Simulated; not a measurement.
How long does CCSD(T) take for C2H4AlBrO?

C2H4AlBrO has 9 atoms, and is taken here as neutral and with spin multiplicity 1. A run at the CCSD(T)/def2-TZVPP level (239 basis functions) needed 3.4 min, on 4 threads of an Arm Neoverse V2.

Neighbour distances include: Al–Br 2.71 Å, C–Br 1.96 Å, Al–C 2.05 Å, C–O 1.20 Å. Single points, run with an electronic-structure code. Hardware for each run: 4 threads of an Arm Neoverse V2.

Method        Basis                       Energy (hartree)  Correlation energy (hartree)  HOMO–LUMO gap (eV)  Dipole (D)  Wall time  Notes
BLYP-D4       def2-TZVPP (239 functions)  −2970.47103       –                             2.84                –           2.6 s
revPBE-D4     def2-TZVPP (239 functions)  −2970.17436       –                             2.81                –           2.4 s
B97M-V        def2-TZVPP (239 functions)  −2969.93214       –                             3.40                –           12 s
r²SCAN-D4     def2-TZVPP (239 functions)  −2970.34426       –                             3.21                2.70        5.5 s      also forces
CAM-B3LYP-D4  def2-TZVPP (239 functions)  −2970.53584       –                             7.86                –           4.4 s
HSE06-D4      def2-TZVPP (239 functions)  −2969.87637       –                             4.45                –           4.0 s
PBE0-D4       def2-TZVPP (239 functions)  −2969.88615       –                             5.24                –           3.6 s
PBE-QIDH      def2-TZVPP (239 functions)  −2969.45684       –                             –                   –           6.5 s      17 frozen orbitals
MP2           def2-QZVPP (450 functions)  −2968.63872       −1.27314                      –                   –           25 s       17 frozen orbitals
RPA@PBE       def2-TZVPP (239 functions)  −2968.68682       −1.45450                      –                   –           6.5 s      17 frozen orbitals
CCSD(T)       def2-TZVPP (239 functions)  −2968.28183       −0.97960                      –                   –           3.4 min    17 frozen orbitals

On like hardware and at like settings, PBE-QIDH/def2-TZVPP took about 2.5 times as long as BLYP-D4/def2-TZVPP, RPA@PBE/def2-TZVPP about 2.5 times and CCSD(T)/def2-TZVPP about 79 times. No ratio to BLYP-D4/def2-TZVPP is drawn for r²SCAN-D4/def2-TZVPP or MP2/def2-QZVPP, since the runs differ in settings.

The CCSD(T)/def2-TZVPP run was launched with:
    dft run in.yaml --threads 4 --pin off --events-out ev --progress --plain --max-ram 10444MiB

Each time is the wall time of a single run on a shared host, where other jobs can slow it. The times of the program are those of a development build of December 2026. Unless noted, its times include a search for a lower state from other starts. Results belong to these settings; their convergence is not shown here.
